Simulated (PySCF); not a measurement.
# Timings for C4H8BrNO2: ωB97X-D and PBE0

C4H8BrNO2 (SMILES COC(CBr)C(N)=O) has 16 atoms, and is taken here as neutral and with spin multiplicity 1. A run at the PBE0/def2-SVP level (170 basis functions) needed 49 s in PySCF, on 1 thread of an Intel Xeon at 2.5 GHz. Every run below took under five minutes.

Neighbour distances include: C–Br 1.95 Å, C–O 1.21 to 1.41 Å, C–N 1.34 Å, C–C 1.53 to 1.55 Å. NMR calculation, run with PySCF 2.14.0 (with in-house routines). Settings: pcSseg-1 (200 functions); density fitting; continuum solvent, dichloromethane. ωB97X-D took 3.1 min on 1 thread of an Intel Xeon at 2.5 GHz. Result: mean C shielding 93.8 ppm, mean H shielding 27.24 ppm, HOMO–LUMO gap 11.02 eV.

The geometry is the same as above. Single point, run with PySCF 2.14.0 (with in-house routines). Settings: def2-SVP (170 functions); density fitting; continuum solvent, dichloromethane. PBE0 took 49 s on 1 thread of an Intel Xeon at 2.5 GHz. Result: energy −2935.33220 hartree, HOMO–LUMO gap 7.35 eV, dipole 4.66 D.

Times are wall-clock times, each measured once on a host shared with other jobs, which makes it rough. Results belong to these settings; their convergence is not shown here.
